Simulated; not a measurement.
# What r²SCAN and CCSD(T) cost for C3H5BrF

C3H5BrF (SMILES C[C+](F)CBr) has 10 atoms, and is taken here with a charge of +1 and with spin multiplicity 1. A run at the CCSD(T)/def2-SVP level (113 basis functions) took 11 s, on 2 threads of an Intel Xeon 6975P-C (Granite Rapids). Every run below took under a minute.

Neighbour distances: C–Br 1.91 Å, C–F 1.28 Å, C–C 1.44 to 1.46 Å, C–H 1.10 to 1.11 Å. Single points, run with an electronic-structure code. Each run used 2 threads of an Intel Xeon 6975P-C (Granite Rapids).

| Method | Basis | Energy (hartree) | Correlation energy (hartree) | Wall time | Notes |
| --- | --- | --- | --- | --- | --- |
| MP2 | def2-TZVPP (242 functions) | −2789.15036 | −1.00041 | 5.1 s | 13 frozen orbitals |
| CCSD(T) | def2-SVP (113 functions) | −2788.44532 | −0.87110 | 11 s | 13 frozen orbitals |

No ratio is drawn from the two times, since the runs differ in settings.

Another geometry was used too. Neighbour distances: C–Br 1.95 Å, C–F 1.29 Å, C–C 1.43 to 1.45 Å, C–H 1.09 to 1.10 Å. Single point, run with an electronic-structure code. Settings: def2-SVP (113 functions); no search from other starts. r²SCAN-D4 took 1.2 s on 2 threads of an Intel Xeon 6975P-C (Granite Rapids). Result: energy −2790.39911 hartree.

The CCSD(T)/def2-SVP run was launched with `dft run input.yaml --threads 2 --pin off --max-ram 4350MiB --events-out events.jsonl --progress --plain --runs-dir runs`.

Times are wall-clock times, each measured once on a host shared with other jobs, which makes it rough. The program was a development build of December 2026, and later builds may differ in speed. Unless noted, its times include a search for a lower state from other starts. Results belong to these settings; their convergence is not shown here.
